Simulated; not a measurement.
# What PBE and r²SCAN cost for Lu2AgTl

The system is a crystal of composition Lu2AgTl. A relaxation of cell and atoms at the r²SCAN level (4 atoms, 12×12×12 k mesh) needed 5.8 min, on 1 thread of an Arm Neoverse N1.

Starting cell: 4 atoms, space group Fm-3m, edges of 5.108 Å, angles of 60°, 23.56 Å³ per atom. Relaxations of cell and atoms, run with an electronic-structure code. Settings: a 12×12×12 k mesh; no spin polarisation.
- PBE (plane waves to 420 eV with PAW): 1.8 min on 1 thread of an Arm Neoverse V2; relaxed volume 24.40 Å³/atom, no gap
- r²SCAN (plane waves to 500 eV with PAW): 5.8 min on 1 thread of an Arm Neoverse N1; relaxed volume 23.72 Å³/atom, no gap

No cost ratio is given, since the runs differ in hardware and settings.

The r²SCAN run was launched with `dft run input.yaml --threads 1 --pin off --max-ram 2560MiB --backend cpu --events-out ev --progress --plain --runs-dir out`.

Times are wall-clock times, each measured once on a shared host, where other jobs can slow it. The times of the program are those of a development build of December 2026. Results belong to these settings; their convergence is not shown here.
